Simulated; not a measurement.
# How long does CCSD(T) take for Cu2Se?

Cu2Se has 3 atoms, and is taken here as neutral and with spin multiplicity 1. A run at the CCSD(T)/def2-TZVPP level (176 basis functions) finished in 15 s, on 4 threads of an AMD EPYC 7R43 (Zen 3), building on an earlier run. Every run below took under a minute.

Neighbour distances: Cu–Se 2.22 Å, Cu–Cu 2.62 Å. Single points, run with an electronic-structure code. Settings: no search from other starts; started from an earlier run. Each one ran with 4 threads of an AMD EPYC 7R43 (Zen 3).

| Method | Basis | Energy (hartree) | Correlation energy (hartree) | HOMO–LUMO gap (eV) | Dipole (D) | Wall time | Notes |
| --- | --- | --- | --- | --- | --- | --- | --- |
| PBE-D4 | def2-TZVP (138 functions) | −5681.82854 | – | 1.31 | 3.88 | 3.2 s | also forces |
| revPBE-D4 | def2-TZVP (138 functions) | −5682.27856 | – | 1.33 | – | 1.3 s |  |
| B97M-V | def2-TZVP (138 functions) | −5681.53965 | – | 1.52 | – | 5.5 s |  |
| r²SCAN-D4 | def2-TZVP (138 functions) | −5682.62512 | – | 1.63 | – | 3.0 s |  |
| BHLYP-D4 | def2-TZVP (138 functions) | −5682.52461 | – | 4.66 | – | 2.9 s |  |
| HSE06-D4 | def2-TZVP (138 functions) | −5681.88788 | – | 2.39 | – | 2.5 s |  |
| PBE0-D4 | def2-TZVP (138 functions) | −5681.88995 | – | 3.14 | – | 2.7 s |  |
| MP2 | def2-TZVP (138 functions) | −5678.89230 | −1.13299 | – | – | 2.4 s | 27 frozen orbitals |
| RPA@PBE | def2-TZVP (138 functions) | −5679.09226 | −1.44743 | – | – | 2.9 s | 27 frozen orbitals |
| CCSD(T) | def2-TZVPP (176 functions) | −5678.96927 | −1.20712 | – | – | 15 s | 27 frozen orbitals |

No ratio to PBE-D4/def2-TZVP is drawn for the higher levels, since the runs differ in settings.

The CCSD(T)/def2-TZVPP run was launched with `dft run in.yaml --threads 4 --pin off --events-out ev --progress --plain --max-ram 3916MiB`.

Times are wall-clock times, each measured once on a shared host, where other jobs can slow it. The program was a development build of December 2026, and later builds may differ in speed. Results belong to these settings; their convergence is not shown here.
